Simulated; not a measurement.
# Li9Si at 10 levels of theory: results, times and hardware

Li9Si has 10 atoms, and is taken here with a charge of −1 and with spin multiplicity 1. A run at the CCSD(T)/def2-TZVPD level (196 basis functions) needed 1.9 min, on 4 threads of an Arm Neoverse V1, building on an earlier run. Every run below took under five minutes.

Neighbour distances: Li–Si 2.47 to 2.63 Å, Li–Li 2.78 to 3.18 Å. Single points, computed with an electronic-structure code. Settings: no search from other starts. Hardware for each run: 4 threads of an Arm Neoverse V1.

| Method | Basis | Energy (hartree) | Correlation energy (hartree) | HOMO–LUMO gap (eV) | Wall time | Notes |
| --- | --- | --- | --- | --- | --- | --- |
| PBE-D4 | def2-TZVPD (196 functions) | −356.91843 | – | 0.48 | 3.6 s | started from an earlier run |
| revPBE-D4 | def2-TZVPD (196 functions) | −357.21049 | – | 0.49 | 3.8 s | started from an earlier run |
| r²SCAN-D4 | def2-TZVPD (196 functions) | −357.18168 | – | 0.55 | 8.6 s | started from an earlier run; also forces |
| HF | 6-31G (94 functions) | −355.93998 | – | 3.29 | 1.2 s |  |
| LC-ωPBE | def2-TZVPD (196 functions) | −356.99893 | – | 3.14 | 7.5 s | started from an earlier run |
| PBE0-D4 | def2-TZVPD (196 functions) | −356.97314 | – | 1.18 | 5.5 s | started from an earlier run |
| r²SCAN0-D4 | def2-TZVPD (196 functions) | −357.16892 | – | 1.20 | 7.5 s | started from an earlier run |
| B2PLYP | def2-TZVPD (196 functions) | −357.05170 | – | – | 9.0 s | 5 frozen orbitals; started from an earlier run |
| RPA@PBE | def2-TZVPD (196 functions) | −357.05925 | −1.10763 | – | 17 s | 5 frozen orbitals; started from an earlier run |
| CCSD(T) | def2-TZVPD (196 functions) | −356.64116 | −0.64858 | – | 1.9 min | 5 frozen orbitals; started from an earlier run |

No ratio to PBE-D4/def2-TZVPD is drawn for the higher levels, because of different settings or a start from an earlier run. The highest filled level lies above zero in at least one run, where the extra charge is then held only by the finite basis.

The CCSD(T)/def2-TZVPD run was launched with `dft run in.yaml --threads 4 --pin off --events-out ev --progress --plain --max-ram 3916MiB`.

Each time is the wall time of a single run on a shared host, where other jobs can slow it. The times of the program are those of a development build of December 2026. The results hold for the settings shown, and need not be converged.
